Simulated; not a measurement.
# C2H9N3OSi: results and run times by method

C2H9N3OSi (SMILES C=N[Si](N)(O)NC) has 16 atoms, and is taken here as neutral and with spin multiplicity 1. A run at the r²SCAN-D4/def2-SVP level (147 basis functions) finished in 2.1 s, on 4 threads of an Arm Neoverse V1. Every run below took under ten seconds.

Neighbour distances include: Si–O 1.64 Å, Si–N 1.72 to 1.74 Å, C–N 1.25 to 1.44 Å, O–H 0.95 Å. Single points, computed with an electronic-structure code. Each run used 4 threads of an Arm Neoverse V1.

| Method | Basis | Energy (hartree) | Wall time | Notes |
| --- | --- | --- | --- | --- |
| r²SCAN-D4 | def2-SVP (147 functions) | −610.15711 | 2.1 s | no search from other starts |
| HF | STO-3G (48 functions) | −600.74654 | 0.20 s |  |

No cost ratio is given, since the runs differ in settings.

The r²SCAN-D4/def2-SVP run was launched with `dft run input.yaml --threads 4 --pin off --max-ram 7830MiB --events-out events.jsonl --progress --plain --runs-dir runs`.

Each time is the wall time of a single run on a shared host, where other jobs can slow it. The times of the program are those of a development build of December 2026. Unless noted, its times include a search for a lower state from other starts. The results hold for the settings shown, and need not be converged.
